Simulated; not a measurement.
# Nb5Ga4: results and run times by method

The system is a crystal of composition Nb5Ga4. A relaxation of cell and atoms at the r²SCAN level (18 atoms, 5×5×6 k mesh) needed 30 s, on 6 threads of an AMD EPYC 9R45 (Zen 5). Every run below took under five minutes.

Starting cell: 18 atoms, space group P6_3/mcm, edges of 7.962, 7.962 and 5.441 Å, angles of 90°, 90° and 120°, 16.60 Å³ per atom. Relaxations of cell and atoms, computed with an electronic-structure code. Settings: no spin polarisation.
- PBE (plane waves to 420 eV with PAW; 6×6×6 mesh): 3.4 min on 4 threads of an Intel Xeon at 2.5 GHz (Skylake/Cascade Lake); relaxed volume 16.80 Å³/atom, no gap
- r²SCAN (plane waves to 500 eV with PAW (an earlier set); 5×5×6 mesh): 30 s on 6 threads of an AMD EPYC 9R45 (Zen 5); relaxed volume 16.58 Å³/atom, no gap

No cost ratio is given, since the runs differ in hardware and settings.

The r²SCAN run was launched with `dft run input.yaml --threads 6 --pin off --max-ram 14336MiB --backend cpu --events-out ev --progress --plain --runs-dir out`.

Times are wall-clock times, each measured once on a host shared with other jobs, which makes it rough. The program was a development build of December 2026, and later builds may differ in speed. Results belong to these settings; their convergence is not shown here.
